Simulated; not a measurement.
# Timings for C2H3GeNa: HF and r²SCAN

C2H3GeNa has 7 atoms, and is taken here as neutral and with spin multiplicity 1. A run at the r²SCAN-D4/def2-SVP level (90 basis functions) took 1.8 s, on 2 threads of an Arm Neoverse V1. Every run below took under ten seconds.

Neighbour distances: Ge–C 1.93 Å, Na–C 2.18 Å, C–C 1.23 Å, Ge–H 1.67 Å. No bond of normal length joins C2HGeNa, H and H, which come within 0.79 Å. Single points, run with an electronic-structure code. Each one ran with 2 threads of an Arm Neoverse V1.
- r²SCAN-D4 (def2-SVP, 90 functions; no search from other starts): 1.8 s; energy −2316.70637 hartree
- HF (STO-3G, 40 functions): 0.18 s; energy −2287.95384 hartree

No cost ratio is given, since the runs differ in settings.

The r²SCAN-D4/def2-SVP run was launched with `dft run input.yaml --threads 2 --pin off --max-ram 4350MiB --events-out events.jsonl --progress --plain --runs-dir runs`.

Times are wall-clock times, each measured once on a shared host, where other jobs can slow it. The times of the program are those of a development build of December 2026. Unless noted, its times include a search for a lower state from other starts. The results hold for the settings shown, and need not be converged.
